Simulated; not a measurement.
# GaO3: results and run times by method

GaO3 has 4 atoms, and is taken here with a charge of −1 and with spin multiplicity 1. A run at the PBE0-D4/def2-TZVPD level (174 basis functions) finished in 1.8 s, on 4 threads of an Arm Neoverse V2, building on an earlier run.

Neighbour distances: Ga–O 1.65 to 1.93 Å, O–O 1.37 Å. Single points, run with an electronic-structure code. Settings: def2-TZVPD (174 functions); no search from other starts; started from an earlier run. Each run used 4 threads of an Arm Neoverse V2.
- PBE-D4: 1.2 s; energy −2150.07332 hartree, HOMO–LUMO gap 0.99 eV
- r²SCAN-D4: 2.4 s; energy −2150.45747 hartree, HOMO–LUMO gap 1.50 eV
- PBE0-D4: 1.8 s; energy −2150.08001 hartree, HOMO–LUMO gap 3.34 eV

No ratio to PBE-D4 is drawn for r²SCAN-D4 or PBE0-D4, because of a start from an earlier run. The highest filled level lies above zero in at least one run, where the extra charge is then held only by the finite basis.

The PBE0-D4 run was launched with `dft run in.yaml --threads 4 --pin off --events-out ev --progress --plain --max-ram 3916MiB`.

Times are wall-clock times, each measured once on a shared host, where other jobs can slow it. The program was a development build of December 2026, and later builds may differ in speed. The results hold for the settings shown, and need not be converged.
